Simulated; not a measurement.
# HfHOI3: results and run times by method

HfHOI3 has 6 atoms, and is taken here with a charge of +1 and with spin multiplicity 2. A run at the LC-ωPBE/def2-mTZVP level (171 basis functions) took 44 s, on 4 threads of an Intel Xeon Platinum 8375C (Ice Lake). Every run below took under a minute.

Neighbour distances: Hf–I 2.70 Å, Hf–O 1.87 Å, O–H 0.95 Å. Single points, run with an electronic-structure code. Settings: unrestricted; core potential. Each one ran with 4 threads of an Intel Xeon Platinum 8375C (Ice Lake).
- r²SCAN (def2-TZVPD, 269 functions): 36 s; energy −1017.30474 hartree
- LC-ωPBE (def2-mTZVP, 171 functions): 44 s; energy −1016.69335 hartree
- ωB97X-V (def2-SVPD, 171 functions): 48 s; energy −1016.72489 hartree

No ratio to r²SCAN/def2-TZVPD is drawn for LC-ωPBE/def2-mTZVP or ωB97X-V/def2-SVPD, since the runs differ in settings.

The LC-ωPBE/def2-mTZVP run was launched with `dft run in.yaml --threads 4 --pin off --events-out ev --progress --plain --max-ram 11315MiB`.

Times are wall-clock times, each measured once on a shared host, where other jobs can slow it. The times of the program are those of a development build of December 2026. Unless noted, its times include a search for a lower state from other starts. Results belong to these settings; their convergence is not shown here.
